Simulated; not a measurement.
# Timings for C4H3F: B97M-V and ωB97X

C4H3F has 8 atoms, and is taken here with a charge of −1 and with spin multiplicity 2. A run at the ωB97X/aug-cc-pVDZ level (142 basis functions) took 13 s, on 2 threads of an Arm Neoverse V2. Every run below took under a minute.

Neighbour distances: C–F 1.33 Å, C–C 1.20 to 1.41 Å, C–H 1.06 to 1.09 Å. Single point with forces, computed with an electronic-structure code. Settings: aug-cc-pVDZ (142 functions); unrestricted; no search from other starts. ωB97X took 13 s on 2 threads of an Arm Neoverse V2. Result: energy −253.89200 hartree.

Another geometry was used too. Neighbour distances: C–F 1.30 Å, C–C 1.17 to 1.60 Å, C–H 0.99 to 1.24 Å. The geometry need not be a minimum. Single point with forces, run with an electronic-structure code. Settings: pcseg-2 (192 functions); unrestricted; density fitting. B97M-V took 13 s on 2 threads of an Arm Neoverse V2. Result: energy −253.93068 hartree.

The ωB97X/aug-cc-pVDZ run was launched with `dft run in.yaml --threads 2 --pin off --events-out ev --progress --plain --max-ram 4352MiB`.

Times are wall-clock times, each measured once on a host shared with other jobs, which makes it rough. The times of the program are those of a development build of December 2026. Unless noted, its times include a search for a lower state from other starts. Results belong to these settings; their convergence is not shown here.
